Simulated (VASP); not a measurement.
# What PBEsol and HSE06 cost for Ba4Hf3ZrO12

The system is a periodic cell of composition Ba4Hf3ZrO12. A run at the HSE06 level (40 atoms, 1×1×1 k mesh) finished in 33 min in VASP, with 1 MPI rank on an Intel Xeon Platinum 8481C (Sapphire Rapids).

Cell: 40 atoms, edges of 8.324 Å, angles of 90°, 14.42 Å³ per atom. Single points with forces, stress and fields on a grid, run with VASP 6.6.1. Settings: plane waves to 520 eV with PAW (Ba_sv, Hf_pv, O, Zr_sv); no spin polarisation.
- PBEsol (1×1×1 shifted mesh; symmetry off): 14 min with 1 MPI rank on an Intel Xeon (Emerald Rapids); gap 4.23 eV, pressure 0.0 GPa, largest force 0.172 eV/Å
- HSE06 (1×1×1 mesh; PRECFOCK = Fast): 33 min with 1 MPI rank on an Intel Xeon Platinum 8481C (Sapphire Rapids); gap 4.85 eV, pressure 2.9 GPa, largest force 0.143 eV/Å

No ratio is drawn from the two times, since the runs differ in hardware and settings. The time of HSE06 includes a first step with PBE, which took 5.5 min.

Each step of the HSE06 run was launched with `mpirun -np 1 vasp_gam > vasp.out`.

Each time is the wall time of a single run on a host shared with other jobs, which makes it rough. Gaps are read on the k mesh, which can miss the band edges. The 1×1×1 mesh is coarse, and a denser one would cost more. The results hold for the settings shown, and need not be converged.
